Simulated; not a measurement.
# C3H9FGe2 at 2 levels of theory: results, times and hardware

C3H9FGe2 (SMILES FC1[CH2][GeH2][CH]1[GeH3]) has 15 atoms, and is taken here as neutral and with spin multiplicity 1. A run at the CCSD(T)/def2-SVP level (165 basis functions) needed 1.9 min, on 2 threads of an Intel Xeon at 2.7 GHz. Every run below took under five minutes.

Neighbour distances include: Ge–C 1.96 to 1.99 Å, C–F 1.40 Å, C–C 1.54 Å, Ge–H 1.53 to 1.54 Å. Single points, computed with an electronic-structure code. Each run used 2 threads of an Intel Xeon at 2.7 GHz.

| Method | Basis | Energy (hartree) | Correlation energy (hartree) | Wall time | Notes |
| --- | --- | --- | --- | --- | --- |
| MP2 | def2-TZVPP (346 functions) | −4370.34283 | −1.28406 | 28 s | 22 frozen orbitals |
| CCSD(T) | def2-SVP (165 functions) | −4369.42518 | −1.14858 | 1.9 min | 22 frozen orbitals |

No ratio is drawn from the two times, since the runs differ in settings.

The CCSD(T)/def2-SVP run was launched with `dft run input.yaml --threads 2 --pin off --max-ram 5220MiB --events-out events.jsonl --progress --plain --runs-dir runs`.

Each time is the wall time of a single run on a shared host, where other jobs can slow it. The program was a development build of December 2026, and later builds may differ in speed. Unless noted, its times include a search for a lower state from other starts. The results hold for the settings shown, and need not be converged.
